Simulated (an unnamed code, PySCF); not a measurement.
# Timings for CH12N2Si3: r²SCAN, CCSD(T) and more

CH12N2Si3 (SMILES C[SiH](N[SiH3])N[SiH3]) has 18 atoms, and is taken here as neutral and with spin multiplicity 1. A run at the CCSD(T)/def2-SVP level (156 basis functions) needed 26 s in the unnamed code, on 4 threads of an Arm Neoverse V1.

Neighbour distances include: Si–N 1.74 to 1.75 Å, Si–C 1.88 Å, Si–H 1.49 to 1.50 Å, N–H 1.02 Å. Single points, run with the unnamed code. Each run used 4 threads of an Arm Neoverse V1.
- MP2 (def2-TZVPP, 387 functions; 18 frozen orbitals): 11 s; energy −1021.75686 hartree, correlation energy −0.98071 hartree
- CCSD(T) (def2-SVP, 156 functions; 18 frozen orbitals): 26 s; energy −1021.17318 hartree, correlation energy −0.89296 hartree

No ratio is drawn from the two times, since the runs differ in settings.

Another geometry was used too. Neighbour distances include: Si–N 1.74 Å, Si–C 1.87 Å, Si–H 1.49 to 1.50 Å, N–H 1.02 Å. NMR calculation with field gradients, computed with PySCF 2.14.0 (with in-house routines). Settings: pcSseg-1 (183 functions); density fitting; PBE0. Result: mean C shielding 185.1 ppm, mean H shielding 28.48 ppm, HOMO–LUMO gap 7.67 eV.

Another geometry was used too. Neighbour distances include: Si–N 1.73 to 1.74 Å, Si–C 1.89 Å, Si–H 1.46 to 1.47 Å, N–H 1.01 Å. Single point, run with the unnamed code. Settings: def2-SVP (156 functions); no search from other starts. r²SCAN-D4 took 2.3 s on 4 threads of an Arm Neoverse V1. Result: energy −1022.84434 hartree.

The CCSD(T)/def2-SVP run was launched with `dft run input.yaml --threads 4 --pin off --max-ram 7830MiB --events-out events.jsonl --progress --plain --runs-dir runs`.

Times are wall-clock times, each measured once on a host shared with other jobs, which makes it rough. The times of the unnamed code are those of a development build of December 2026. Unless noted, its times include a search for a lower state from other starts. Results belong to these settings; their convergence is not shown here.
